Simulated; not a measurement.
CH7AlClNO2 at 2 levels of theory: results, times and hardware

CH7AlClNO2 has 13 atoms, and is taken here as neutral and with spin multiplicity 1. A geometry optimisation at the PBE0/6-31G* level (112 basis functions) finished in 65 s, on 2 threads of an Intel Xeon Platinum 8488C (Sapphire Rapids). Every run below took under five minutes.

Neighbour distances at the start include: Al–Cl 2.20 Å, Al–O 1.70 Å, C–N 1.46 Å, O–H 0.96 Å. No bond of normal length joins AlH2O2Cl and CH5N, which come within 2.64 Å. Geometry optimisation, computed with an electronic-structure code. Settings: 6-31G* (112 functions). PBE0 took 65 s on 2 threads of an Intel Xeon Platinum 8488C (Sapphire Rapids). Result: energy −949.78656 hartree, dipole 4.24 D.

Neighbour distances at the start include: Al–Cl 2.23 Å, Al–O 1.72 Å, C–N 1.47 Å, O–H 0.97 Å. No bond of normal length joins AlH2O2Cl and CH5N, which come within 2.64 Å. Geometry optimisation, run with an electronic-structure code. Settings: 6-31G (76 functions). PBE-D4 took 98 s on 2 threads of an Arm Neoverse V2. Result: energy −949.62413 hartree, dipole 4.36 D.

The PBE0/6-31G* run was launched with:
    dft run input.yaml --threads 2 --pin off --max-ram 3072MiB --backend cpu --events-out ev --progress --plain --runs-dir out

Each time is the wall time of a single run on a shared host, where other jobs can slow it. The times of the program are those of a development build of December 2026. Unless noted, its times include a search for a lower state from other starts. The results hold for the settings shown, and need not be converged.
